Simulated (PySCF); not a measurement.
# The cost of calculations on C4H6BN

C4H6BN (SMILES B1C=CC=CN1) has 12 atoms, and is taken here as neutral and with spin multiplicity 1. An NMR calculation at the PBE0/pcSseg-2 level (300 basis functions) needed 29 s in PySCF, on 1 thread of an Intel Xeon 6975P-C (Granite Rapids). Every run below took under a minute.

Neighbour distances include: C–N 1.36 Å, B–N 1.43 Å, C–C 1.36 to 1.42 Å, B–C 1.51 Å. NMR calculations, run with PySCF 2.14.0 (with in-house routines). Settings: pcSseg-2 (300 functions); density fitting. Each one ran with 1 thread of an Intel Xeon 6975P-C (Granite Rapids).

| Method | Mean C shielding (ppm) | Mean H shielding (ppm) | HOMO–LUMO gap (eV) | Wall time | Notes |
| --- | --- | --- | --- | --- | --- |
| KT3 | 54.5 | 24.59 | 4.03 | 38 s |  |
| B97-2 | 48.4 | 24.46 | 5.52 | 27 s |  |
| PBE0 | 45.9 | 24.25 | 5.81 | 29 s | also field gradients |
| ωB97X-D | 44.9 | 24.40 | 9.28 | 35 s |  |

With matching settings and hardware, ωB97X-D took about as long as KT3. No ratio to KT3 is drawn for PBE0, since the runs differ in settings.

Each time is the wall time of a single run on a shared host, where other jobs can slow it. Results belong to these settings; their convergence is not shown here.
